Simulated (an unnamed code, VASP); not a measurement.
# What r²SCAN cost for RuCu19

The system is a slab of composition RuCu19. A relaxation of the atoms at the r²SCAN+rVV10 level (20 atoms, 9×9×1 k mesh) finished in 6.0 min in the unnamed code, on 4 threads of an Intel Xeon Platinum 8488C (Sapphire Rapids).

Starting cell: 20 atoms, edges of 5.040, 5.040 and 20.230 Å, angles of 90°, 90° and 120°. Relaxation of the atoms, run with the unnamed code. Further output: fields on a grid. Settings: plane waves to 500 eV with PAW (an earlier set); a 9×9×1 k mesh; no spin polarisation. r²SCAN+rVV10 took 6.0 min on 4 threads of an Intel Xeon Platinum 8488C (Sapphire Rapids). Result: no gap.

Another structure of this composition, at the start: 20 atoms, edges of 4.975, 4.975 and 20.124 Å, angles of 90°, 90° and 120°. Relaxation of the atoms, computed with VASP 6.6.1. Settings: plane waves to 520 eV with PAW (Cu, Ru_pv); a 6×6×1 k mesh; no spin polarisation; LDA. Result: no gap.

The r²SCAN+rVV10 run was launched with `dft run input.yaml --threads 4 --pin off --max-ram 10240MiB --backend cpu --events-out ev --progress --plain --runs-dir out`.

Times are wall-clock times, each measured once on a host shared with other jobs, which makes it rough. The unnamed code was a development build of December 2026, and later builds may differ in speed. The results hold for the settings shown, and need not be converged.
